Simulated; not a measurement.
# What PBE and r²SCAN cost for K3AlF6

The system is a crystal of composition K3AlF6. A relaxation of cell and atoms at the r²SCAN level (10 atoms, 6×6×6 k mesh) took 67 s, on 1 thread of an Arm Neoverse V2. Every run below took under five minutes.

Starting cell: 10 atoms, space group Fm-3m, edges of 6.153 Å, angles of 60°, 16.47 Å³ per atom. Relaxation of cell and atoms, computed with an electronic-structure code. Settings: plane waves to 500 eV with PAW; a 6×6×6 k mesh; no spin polarisation. r²SCAN took 67 s on 1 thread of an Arm Neoverse V2. Result: relaxed volume 15.59 Å³/atom, gap 7.42 eV.

Starting cell: 10 atoms, space group Fm-3m, edges of 6.030 Å, angles of 60°, 15.51 Å³ per atom. Relaxation of cell and atoms, computed with an electronic-structure code. Settings: plane waves to 420 eV with PAW; a 4×4×4 k mesh; no spin polarisation. PBE took 21 s on 1 thread of an Arm Neoverse V2. Result: relaxed volume 16.47 Å³/atom, gap 6.31 eV.

The r²SCAN run was launched with `dft run input.yaml --threads 1 --pin off --max-ram 2560MiB --backend cpu --events-out ev --progress --plain --runs-dir out`.

Times are wall-clock times, each measured once on a host shared with other jobs, which makes it rough. The times of the program are those of a development build of December 2026. Gaps are read on the k mesh, which can miss the band edges. Results belong to these settings; their convergence is not shown here.
